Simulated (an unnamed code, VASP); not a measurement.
# Timings for Ba32O31: HSE06

The system is a supercell of composition Ba32O31. A run at the HSE06 level (63 atoms, 1×1×1 shifted k mesh) finished in 46 s in the unnamed code, on one NVIDIA GB200 GPU and 8 threads of an Arm Neoverse V2.

Cell: 63 atoms, edges of 10.981 Å, angles of 90°, 21.02 Å³ per atom. Single point with forces, populations and analysis of states, run with the unnamed code. Settings: plane waves to 420 eV with PAW; a 1×1×1 shifted k mesh; spin-polarised; symmetry off. HSE06 took 46 s on one NVIDIA GB200 GPU and 8 threads of an Arm Neoverse V2. Result: gap 0.25 eV, largest force 0.063 eV/Å, net moment 2.00 μB.

At one k point in this cell, the results of HSE06 may be off.

The cell is the same as above. Single point with forces, stress and populations, computed with VASP 6.6.1. Settings: plane waves to 520 eV with PAW (Ba_sv, O); a 1×1×1 shifted k mesh; spin-polarised; symmetry off. PBEsol result: pressure 2.0 GPa, largest force 0.110 eV/Å, net moment 1.31 μB.

The HSE06 run was launched with `dft run in.yaml --threads 8 --pin off --max-ram 118750MiB --runs-dir r --events-out ev --progress --plain --backend cuda --devices 0, --max-vram 170GiB`.

Times are wall-clock times, each measured once on a shared host, where other jobs can slow it. Other jobs may have used the GPU too. The times of the unnamed code are those of a development build of December 2026. With spin, its times can include a search for a lower state. Gaps lie between the cell's highest filled and lowest empty level on the k mesh. Results belong to these settings; their convergence is not shown here.
